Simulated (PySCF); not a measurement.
# C2H4OS at 3 levels of theory: results, times and hardware

C2H4OS has 8 atoms, and is taken here with a charge of −1 and with spin multiplicity 2. A run at the HSE06/ma-def2-TZVP level (170 basis functions) needed 20 s in PySCF, on 1 thread of an Arm Neoverse V1. Every run below took under a minute.

Neighbour distances include: C–S 1.82 Å, C–O 1.20 Å, C–C 1.51 Å, S–H 1.35 Å. Single points, run with PySCF 2.14.0 (with in-house routines). Settings: ma-def2-TZVP (170 functions); unrestricted; density fitting. Each run used 1 thread of an Arm Neoverse V1.

| Method | Energy (hartree) | Wall time |
| --- | --- | --- |
| HSE06 | −551.78900 | 20 s |
| M06 | −551.95178 | 42 s |
| ωB97X-D3(BJ) | −552.12534 | 21 s |

No ratio to HSE06 is drawn for M06 or ωB97X-D3(BJ), because of different settings or possibly different loads on the hosts. The highest filled level lies above zero in at least one run, where the extra charge is then held only by the finite basis.

Each time is the wall time of a single run on a shared host, where other jobs can slow it. The results hold for the settings shown, and need not be converged.
